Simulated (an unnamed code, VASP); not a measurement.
# BePNH4O4: results and run times by method

The system is a periodic cell of composition BePNH4O4. A run at the r²SCAN level (44 atoms, 3×3×5 k mesh) took 88 s in the unnamed code, on 1 thread of an Intel Xeon 6975P-C (Granite Rapids).

Cell: 44 atoms, space group Pna2_1, edges of 8.710, 8.587 and 4.927 Å, angles of 90°, 8.37 Å³ per atom. Single points with forces, stress, populations and field gradients, computed with the unnamed code. Settings: a 3×3×5 k mesh; no spin polarisation. Each run used 1 thread of an Intel Xeon 6975P-C (Granite Rapids).

| Method | Basis | Gap (eV) | Pressure (GPa) | Largest force (eV/Å) | Wall time | Notes |
| --- | --- | --- | --- | --- | --- | --- |
| PBE | PAW, 420 eV | 5.42 | 5.8 | 0.748 | 48 s |  |
| r²SCAN | PAW, 500 eV | 5.92 | 0.7 | 0.230 | 88 s | also fields on a grid |

No ratio is drawn from the two times, since the runs differ in settings.

The cell is the same as above. Single point with forces, stress and field gradients, computed with VASP 6.6.1. Settings: plane waves to 520 eV with PAW (Be, H, N, O, P); a 3×3×5 k mesh; no spin polarisation; r²SCAN on one NVIDIA H100 GPU and 1 MPI rank on an AMD EPYC 7R13 (Zen 3). Result: gap 5.92 eV, pressure 0.1 GPa, largest force 0.074 eV/Å.

The r²SCAN (unnamed code) run was launched with `dft run input.yaml --threads 1 --pin off --max-ram 2560MiB --backend cpu --events-out ev --progress --plain --runs-dir out`.

Times are wall-clock times, each measured once on a host shared with other jobs, which makes it rough. The unnamed code was a development build of December 2026, and later builds may differ in speed. Gaps are read on the k mesh, which can miss the band edges. The results hold for the settings shown, and need not be converged.
